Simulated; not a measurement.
# Si16Bi: results and run times by method

Si16Bi has 17 atoms, and is taken here as neutral and with spin multiplicity 2. A run at the RPA@PBE/def2-SVP level (314 basis functions) took 6.0 s, on one NVIDIA H100 GPU and 2 threads of an AMD EPYC 7R13 (Zen 3), building on an earlier run. Every run below took under a minute.

Neighbour distances: Si–Bi 2.71 to 3.13 Å, Si–Si 2.30 to 2.75 Å. Single points, run with an electronic-structure code. Settings: unrestricted; no search from other starts; core potential; started from an earlier run. Each run used one NVIDIA H100 GPU and 2 threads of an AMD EPYC 7R13 (Zen 3).
- PBE-D4 (def2-SVP, 314 functions): 4.4 s; energy −4842.94069 hartree
- r²SCAN-D4 (def2-TZVP, 642 functions; density fitting): 11 s; energy −4846.41806 hartree
- PBE0-D4 (def2-SVP, 314 functions): 6.0 s; energy −4843.26763 hartree
- MP2 (def2-SVP, 314 functions; 84 frozen orbitals): 4.5 s; energy −4836.42568 hartree, correlation energy −1.74030 hartree
- RPA@PBE (def2-SVP, 314 functions; 84 frozen orbitals): 6.0 s; energy −4837.19993 hartree, correlation energy −2.69541 hartree

No ratio to PBE-D4/def2-SVP is drawn for the higher levels, because of different settings or a start from an earlier run. ⟨S²⟩ of the unrestricted determinant reaches 1.77, against 0.75 for a pure spin state.

The RPA@PBE/def2-SVP run was launched with `dft run in.yaml --threads 2 --pin off --events-out ev --progress --plain --max-ram 22528MiB --backend cuda --devices 0, --max-vram 18GiB`.

Times are wall-clock times, each measured once on a host shared with other jobs, which makes it rough. Other jobs may have used the GPU too. The times of the program are those of a development build of December 2026. The results hold for the settings shown, and need not be converged.
